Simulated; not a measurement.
B9Si: results and run times by method

B9Si has 10 atoms, and is taken here as neutral and with spin multiplicity 4, which need not be its ground state. A run at the CCSD(T)/def2-SVP level (144 basis functions) needed 70 s, on 4 threads of an Arm Neoverse V2, building on an earlier run. Every run below took under five minutes.

Neighbour distances: B–Si 1.94 to 2.12 Å, B–B 1.59 to 1.82 Å. Single points, computed with an electronic-structure code. Settings: unrestricted; no search from other starts. Each one ran with 4 threads of an Arm Neoverse V2.

Method     Basis                      Energy (hartree)  Correlation energy (hartree)  Wall time  Notes
PBE-D4     def2-TZVP (316 functions)  −512.47579        –                             8.5 s      started from an earlier run
r²SCAN-D4  def2-TZVP (316 functions)  −512.78855        –                             18 s       started from an earlier run
HF         6-31G (94 functions)       −510.56856        –                             1.1 s
BHLYP-D4   def2-TZVP (316 functions)  −512.78931        –                             20 s       started from an earlier run
PBE0-D4    def2-TZVP (316 functions)  −512.52074        –                             15 s       started from an earlier run
ωB97X-V    def2-TZVP (316 functions)  −512.79364        –                             67 s       started from an earlier run
MP2        def2-TZVP (316 functions)  −511.72599        −0.94239                      14 s       14 frozen orbitals; started from an earlier run
CCSD(T)    def2-SVP (144 functions)   −511.37120        −0.91455                      70 s       14 frozen orbitals; started from an earlier run

No ratio to PBE-D4/def2-TZVP is drawn for the higher levels, because of different settings or a start from an earlier run. ⟨S²⟩ of the unrestricted determinant reaches 4.39, against 3.75 for a pure spin state. The T1 diagnostic reaches 0.052, so coupled cluster is less dependable here than usual.

The CCSD(T)/def2-SVP run was launched with:
    dft run in.yaml --threads 4 --pin off --events-out ev --progress --plain --max-ram 6963MiB

Times are wall-clock times, each measured once on a host shared with other jobs, which makes it rough. The program was a development build of December 2026, and later builds may differ in speed. The results hold for the settings shown, and need not be converged.
